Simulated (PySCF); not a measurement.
C4H13NOSi: results and run times by method

C4H13NOSi (SMILES CCO[SiH](N)CC) has 20 atoms, and is taken here as neutral and with spin multiplicity 1. An NMR calculation at the PBE0/pcSseg-1 level (191 basis functions) needed 23 s in PySCF, on 1 thread of an Arm Neoverse V2. Every run below took under a minute.

Neighbour distances include: Si–O 1.67 Å, Si–N 1.72 Å, Si–C 1.88 Å, C–O 1.40 Å. NMR calculations, run with PySCF 2.14.0 (with in-house routines). Settings: pcSseg-1 (191 functions); density fitting. Each run used 1 thread of an Arm Neoverse V2.

Method   Mean C shielding (ppm)  Mean H shielding (ppm)  HOMO–LUMO gap (eV)  Wall time  Notes
PBE0     160.1                   29.66                   8.42                23 s       also field gradients
ωB97X-D  160.5                   29.80                   12.16               29 s

No ratio is drawn from the two times, since the runs differ in settings.

Times are wall-clock times, each measured once on a shared host, where other jobs can slow it. The results hold for the settings shown, and need not be converged.
